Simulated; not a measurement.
# What r²SCAN and CCSD(T) cost for Si2NH4ICl

Si2NH4ICl (SMILES Cl[SiH2]N[SiH]I) has 9 atoms, and is taken here as neutral and with spin multiplicity 2. A run at the CCSD(T)/def2-SVP level (114 basis functions) needed 1.7 min, on 2 threads of an Intel Xeon at 2.5 GHz (Skylake/Cascade Lake). Every run below took under five minutes.

Neighbour distances include: Si–I 2.47 Å, Si–Cl 2.07 Å, Si–N 1.74 Å, Si–H 1.48 to 1.50 Å. Single points, computed with an electronic-structure code. Settings: unrestricted; core potential. Hardware for each run: 2 threads of an Intel Xeon at 2.5 GHz (Skylake/Cascade Lake).
- PBE0 (def2-SVPD, 162 functions; also forces): 24 s; energy −1393.34177 hartree, dipole 1.61 D
- MP2 (def2-TZVPP, 263 functions; 20 frozen orbitals): 35 s; energy −1392.09834 hartree, correlation energy −1.11191 hartree
- CCSD(T) (def2-SVP, 114 functions; 20 frozen orbitals): 1.7 min; energy −1391.19790 hartree, correlation energy −0.65908 hartree

No ratio to PBE0/def2-SVPD is drawn for MP2/def2-TZVPP or CCSD(T)/def2-SVP, since the runs differ in settings.

Another geometry was used too. Neighbour distances include: Si–I 2.48 Å, Si–Cl 2.02 Å, Si–N 1.73 Å, Si–H 1.45 to 1.46 Å. Single point, run with an electronic-structure code. Settings: def2-SVP (114 functions); unrestricted; no search from other starts; core potential. r²SCAN-D4 took 13 s on 2 threads of an Intel Xeon at 2.5 GHz (Skylake/Cascade Lake). Result: energy −1393.77587 hartree.

The CCSD(T)/def2-SVP run was launched with `dft run input.yaml --threads 2 --pin off --max-ram 4350MiB --events-out events.jsonl --progress --plain --runs-dir runs`.

Each time is the wall time of a single run on a shared host, where other jobs can slow it. The times of the program are those of a development build of December 2026. Unless noted, its times include a search for a lower state from other starts. The results hold for the settings shown, and need not be converged.
